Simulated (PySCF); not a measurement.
# Timings for C5H9FO3: OLYP and PBE0

C5H9FO3 (SMILES CC(F)OCCC(=O)O) has 18 atoms, and is taken here as neutral and with spin multiplicity 1. A TDDFT calculation at the PBE0/def2-SVPD level (264 basis functions) needed 54 s in PySCF, on 1 thread of an Arm Neoverse V1.

Neighbour distances include: C–F 1.39 Å, C–O 1.20 to 1.42 Å, C–C 1.51 to 1.52 Å, O–H 0.97 Å. TDDFT calculations with polarisability, computed with PySCF 2.14.0 (with in-house routines). Settings: density fitting. Each one ran with 1 thread of an Arm Neoverse V1.
- OLYP (pcSseg-0, 99 functions; 3 singlets and 5 triplets; Tamm–Dancoff): 22 s; lowest singlet excitation 5.64 eV, HOMO–LUMO gap 5.61 eV
- PBE0 (def2-SVPD, 264 functions; 6 singlets and 2 triplets): 54 s; lowest singlet excitation 5.97 eV, HOMO–LUMO gap 8.33 eV

No ratio is drawn from the two times, since the runs differ in settings.

Times are wall-clock times, each measured once on a shared host, where other jobs can slow it. The results hold for the settings shown, and need not be converged.
